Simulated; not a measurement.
# The cost of calculations on C3H5FOS

C3H5FOS (SMILES C=C(O)SCF) has 11 atoms, and is taken here as neutral and with spin multiplicity 1. A run at the CCSD(T)/def2-TZVPP level (267 basis functions) took 2.3 min, on 4 threads of an Intel Xeon Platinum 8488C (Sapphire Rapids). Every run below took under five minutes.

Neighbour distances include: C–S 1.77 to 1.79 Å, C–F 1.39 Å, C–O 1.35 Å, C–C 1.33 Å. Single points, run with an electronic-structure code. Each run used 4 threads of an Intel Xeon Platinum 8488C (Sapphire Rapids).

| Method | Basis | Energy (hartree) | Correlation energy (hartree) | HOMO–LUMO gap (eV) | Dipole (D) | Wall time | Notes |
| --- | --- | --- | --- | --- | --- | --- | --- |
| PBE-D4 | def2-TZVPP (267 functions) | −690.20603 | – | 4.56 | 1.44 | 2.0 s | also forces |
| r²SCAN-D4 | def2-TZVPP (267 functions) | −690.51947 | – | 4.98 | 1.50 | 2.9 s | also forces |
| PBE0-D4 | def2-TZVPP (267 functions) | −690.24354 | – | 6.68 | – | 2.3 s |  |
| ωB97M-V | def2-TZVPP (267 functions) | −690.57083 | – | 10.88 | 1.60 | 7.5 s | also forces |
| ωB97X-V | def2-TZVPP (267 functions) | −690.53644 | – | 11.15 | – | 5.5 s |  |
| B2PLYP | def2-TZVPP (267 functions) | −690.35538 | – | – | – | 4.5 s | 10 frozen orbitals |
| MP2 | def2-QZVPP (505 functions) | −689.71180 | −1.24593 | – | – | 19 s | 10 frozen orbitals |
| CCSD(T) | def2-TZVPP (267 functions) | −689.68185 | −1.24027 | – | – | 2.3 min | 10 frozen orbitals |

At the same numerical settings on the same kind of machine, r²SCAN-D4/def2-TZVPP took about 1.5 times as long as PBE-D4/def2-TZVPP, and ωB97M-V/def2-TZVPP about 3.8 times. No ratio to PBE-D4/def2-TZVPP is drawn for the other higher levels, since the runs differ in settings.

The CCSD(T)/def2-TZVPP run was launched with `dft run in.yaml --threads 4 --pin off --events-out ev --progress --plain --max-ram 10444MiB`.

Each time is the wall time of a single run on a shared host, where other jobs can slow it. The program was a development build of December 2026, and later builds may differ in speed. Unless noted, its times include a search for a lower state from other starts. Results belong to these settings; their convergence is not shown here.
